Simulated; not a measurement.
# Timings for MgZn35O35: PBE, HSE06 and more

The system is a supercell of composition MgZn35O35. A run at the HSE06 level (71 atoms, 1×1×1 k mesh) needed 5.2 min, on 8 threads of an Intel Xeon at 2.5 GHz (Skylake/Cascade Lake).

Cell: 71 atoms, edges of 9.840, 9.840 and 10.588 Å, angles of 90°, 90° and 120°, 12.50 Å³ per atom. Single points with forces, computed with an electronic-structure code. Settings: no spin polarisation.
- PBE (plane waves to 420 eV with PAW (an earlier set); 1×1×1 shifted mesh): 30 s on 8 threads of an Intel Xeon at 2.5 GHz (Skylake/Cascade Lake); gap 1.16 eV, largest force 0.902 eV/Å
- r²SCAN (plane waves to 500 eV with PAW (an earlier set); 1×1×1 mesh): 26 s on 8 threads of an Intel Xeon at 2.5 GHz (Skylake/Cascade Lake); gap 1.64 eV, largest force 0.139 eV/Å
- HSE06 (plane waves to 420 eV with PAW (an earlier set); 1×1×1 mesh): 5.2 min on 8 threads of an Intel Xeon at 2.5 GHz (Skylake/Cascade Lake); gap 2.02 eV, largest force 0.196 eV/Å
- HSE06 (plane waves to 420 eV with PAW (an earlier set); 1×1×1 mesh): 9.8 s on one NVIDIA H100 GPU and 4 threads of an AMD EPYC 7R13 (Zen 3); gap 2.02 eV, largest force 0.196 eV/Å

No ratio to PBE is drawn for r²SCAN, HSE06 (CPU) or HSE06 (GPU), since the runs differ in hardware or settings. At one k point in this cell, the results of HSE06 (CPU) and HSE06 (GPU) may be off.

The HSE06 (CPU) run was launched with `dft run input.yaml --threads 8 --pin off --max-ram 19783MiB --backend cpu --events-out ev --progress --plain --runs-dir out`.

Each time is the wall time of a single run on a host shared with other jobs, which makes it rough. Other jobs may have used the GPU too. The program was a development build of December 2026, and later builds may differ in speed. Gaps lie between the cell's highest filled and lowest empty level on the k mesh. The 1×1×1 mesh is coarse, and a denser one would cost more. The results hold for the settings shown, and need not be converged.
